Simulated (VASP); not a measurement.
# As3Se2 at 2 levels of theory: results, times and hardware

The system is a crystal of composition As3Se2. A run at the r²SCAN level (5 atoms, 12×12×8 k mesh) finished in 9.5 min in VASP, with 1 MPI rank on an Intel Xeon. Every run below took under ten minutes.

Cell: 5 atoms, space group P-3m1, edges of 4.961, 4.961 and 5.724 Å, angles of 90°, 90° and 120°, 24.41 Å³ per atom. Single points with forces and stress, run with VASP 6.6.1. Settings: a 12×12×8 k mesh; no spin polarisation. Hardware for each run: 1 MPI rank on an Intel Xeon.
- PBE (plane waves to 500 eV with PAW (As, Se)): 1.7 min; no gap, pressure 0.1 GPa, largest force 0.031 eV/Å
- r²SCAN (plane waves to 550 eV with PAW (As, Se)): 9.5 min; no gap, pressure −1.0 GPa, largest force 0.289 eV/Å

No cost ratio is given, since the runs differ in settings. The time of r²SCAN includes a first step with PBE, which took 2.3 min.

Each step of the r²SCAN run was launched with `mpirun -np 1 vasp_std > vasp.out`.

Each time is the wall time of a single run on a shared host, where other jobs can slow it. Results belong to these settings; their convergence is not shown here.
